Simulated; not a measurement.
# Timings for Sn6H12: PBE, MP2 and more

Sn6H12 has 18 atoms, and is taken here as neutral and with spin multiplicity 1. A run at the MP2/def2-SVP level (216 basis functions) finished in 5.5 s, on 4 threads of an Intel Xeon Platinum 8581C (Emerald Rapids), building on an earlier run.

Neighbour distances: Sn–Sn 2.81 to 2.82 Å, Sn–H 1.73 to 1.74 Å. Single points, computed with an electronic-structure code. Settings: no search from other starts; core potential; started from an earlier run. Each run used 4 threads of an Intel Xeon Platinum 8581C (Emerald Rapids).

| Method | Basis | Energy (hartree) | Correlation energy (hartree) | HOMO–LUMO gap (eV) | Dipole (D) | Wall time | Notes |
| --- | --- | --- | --- | --- | --- | --- | --- |
| PBE-D4 | def2-TZVP (372 functions) | −1293.03504 | – | 4.03 | 0.04 | 5.5 s | also forces |
| r²SCAN-D4 | def2-TZVP (372 functions) | −1293.54417 | – | 4.48 | – | 7.5 s |  |
| HF | def2-TZVP (372 functions) | −1287.12357 | – | 10.16 | – | 12 s |  |
| PBE0-D4 | def2-TZVP (372 functions) | −1293.10934 | – | 5.66 | – | 13 s |  |
| r²SCAN0-D4 | def2-TZVP (372 functions) | −1293.38352 | – | 5.90 | – | 15 s |  |
| MP2 | def2-SVP (216 functions) | −1287.75991 | −0.68312 | – | – | 5.5 s | 24 frozen orbitals |

No ratio to PBE-D4/def2-TZVP is drawn for the higher levels, since the runs differ in settings.

The MP2/def2-SVP run was launched with `dft run in.yaml --threads 4 --pin off --events-out ev --progress --plain --max-ram 6963MiB`.

Times are wall-clock times, each measured once on a host shared with other jobs, which makes it rough. The program was a development build of December 2026, and later builds may differ in speed. The results hold for the settings shown, and need not be converged.
